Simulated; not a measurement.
# HfCl6 at 2 levels of theory: results, times and hardware

The system is a periodic cell of composition HfCl6. A run at the r²SCAN level (14 atoms, 4×4×2 k mesh) took 7.7 min, on 1 thread of an AMD EPYC 9R45 (Zen 5).

Cell: 14 atoms, space group P1, edges of 6.310, 8.335 and 11.127 Å, angles of 86.1°, 76.4° and 89.3°, 40.53 Å³ per atom. Single points with forces and stress, computed with an electronic-structure code. Settings: no spin polarisation.

| Method | Basis | k mesh | Gap (eV) | Pressure (GPa) | Largest force (eV/Å) | Wall time | Hardware | Notes |
| --- | --- | --- | --- | --- | --- | --- | --- | --- |
| PBE | PAW, 420 eV | 4×2×2 | 2.54 | 0.0 | 0.013 | 3.6 s | 4 threads, AMD EPYC 9R45 (Zen 5) |  |
| r²SCAN | PAW, 500 eV | 4×4×2 | 2.95 | −0.7 | 0.276 | 7.7 min | 1 thread, AMD EPYC 9R45 (Zen 5) | also bands on a path, DOS, populations and fields on a grid |

No ratio is drawn from the two times, since the runs differ in hardware and settings.

The r²SCAN run was launched with `dft run input.yaml --threads 1 --pin off --max-ram 2560MiB --backend cpu --events-out ev --progress --plain --runs-dir out`.

Times are wall-clock times, each measured once on a host shared with other jobs, which makes it rough. The program was a development build of December 2026, and later builds may differ in speed. Gaps are read on the k mesh, which can miss the band edges. Results belong to these settings; their convergence is not shown here.
